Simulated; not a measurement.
# VGa14N16: results and run times by method

The system is a supercell of composition VGa14N16 with a charge of −1 per cell. A run at the HSE06 level (31 atoms, 1×1×1 shifted k mesh) needed 18 s, on one NVIDIA H100 GPU and 2 threads of an AMD EPYC 7R13 (Zen 3), building on an earlier run. Every run below took under a minute.

Cell: 31 atoms, edges of 6.437, 6.437 and 10.487 Å, angles of 90°, 90° and 120°, 12.14 Å³ per atom. Single points with forces, run with an electronic-structure code. Settings: a 1×1×1 shifted k mesh; no spin polarisation. Hardware for each run: one NVIDIA H100 GPU and 2 threads of an AMD EPYC 7R13 (Zen 3).

| Method | Basis | Gap (eV) | Largest force (eV/Å) | Wall time | Notes |
| --- | --- | --- | --- | --- | --- |
| PBE | PAW (an earlier set), 550 eV | 0.93 | 0.031 | 1.9 s |  |
| r²SCAN | PAW (an earlier set), 500 eV | 1.09 | 0.346 | 3.5 s |  |
| HSE06 | PAW (an earlier set), 420 eV | 2.09 | 1.208 | 18 s | started from an earlier run; also populations and analysis of states |

No ratio to PBE is drawn for r²SCAN or HSE06, since the runs differ in settings. At one k point in this cell, the results of HSE06 may be off.

Times are wall-clock times, each measured once on a shared host, where other jobs can slow it. Other jobs may have used the GPU too. The times of the program are those of a development build of December 2026. Gaps lie between the cell's highest filled and lowest empty level on the k mesh. The 1×1×1 mesh is coarse, and a denser one would cost more. The results hold for the settings shown, and need not be converged.
